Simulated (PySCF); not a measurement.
# How long does PBE0 take for C3H4BBrF2?

C3H4BBrF2 (SMILES BC(F)=C(Br)CF) has 11 atoms, and is taken here as neutral and with spin multiplicity 1. An NMR calculation at the PBE0/pcSseg-1 level (163 basis functions) needed 27 s in PySCF, on 1 thread of an Arm Neoverse V1.

Neighbour distances include: C–Br 1.87 Å, C–F 1.35 to 1.36 Å, C–C 1.36 to 1.50 Å, B–C 1.54 Å. NMR calculations, run with PySCF 2.14.0 (with in-house routines). Settings: pcSseg-1 (163 functions); density fitting. Each run used 1 thread of an Arm Neoverse V1.

| Method | Mean C shielding (ppm) | Mean H shielding (ppm) | HOMO–LUMO gap (eV) | Wall time |
| --- | --- | --- | --- | --- |
| KT2 | 47.1 | 25.10 | 2.94 | 29 s |
| PBE | 37.0 | 24.96 | 2.88 | 28 s |
| BHandHLYP | 42.7 | 25.44 | 6.85 | 26 s |
| PBE0 | 43.1 | 25.09 | 4.86 | 27 s |
| mPW1PW91 | 42.2 | 25.18 | 4.89 | 27 s |

At the same numerical settings on the same kind of machine, PBE0 took about as long as PBE.

Each time is the wall time of a single run on a host shared with other jobs, which makes it rough. The results hold for the settings shown, and need not be converged.
